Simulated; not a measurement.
# The cost of calculations on C38H24F6

C38H24F6 (SMILES FC(F)(F)c1ccc(-c2ccc(-c3ccc(-c4ccc(-c5ccc(-c6ccc(C(F)(F)F)cc6)cc5)cc4)cc3)cc2)cc1) has 68 atoms, and is taken here as neutral and with spin multiplicity 3, which need not be its ground state. A run at the PBE0-D4/def2-TZVP level (1508 basis functions) took 70 s, on one NVIDIA H100 GPU and 4 threads of an AMD EPYC 7R13 (Zen 3).

Neighbour distances: C–F 1.35 to 1.36 Å, C–C 1.40 to 1.51 Å, C–H 1.10 Å. Single points, computed with an electronic-structure code. Settings: def2-TZVP (1508 functions); unrestricted; no search from other starts; density fitting. Each run used one NVIDIA H100 GPU and 4 threads of an AMD EPYC 7R13 (Zen 3).

| Method | Energy (hartree) | Wall time | Notes |
| --- | --- | --- | --- |
| PBE-D4 | −2059.98689 | 25 s | started from an earlier run |
| PBE0-D4 | −2060.06988 | 70 s |  |

No cost ratio is given, since the runs differ in settings.

The PBE0-D4 run was launched with `dft run in.yaml --threads 4 --pin off --events-out ev --progress --plain --max-ram 66560MiB --backend cuda --devices 0, --max-vram 37GiB`.

Each time is the wall time of a single run on a host shared with other jobs, which makes it rough. Other jobs may have used the GPU too. The times of the program are those of a development build of December 2026. The results hold for the settings shown, and need not be converged.
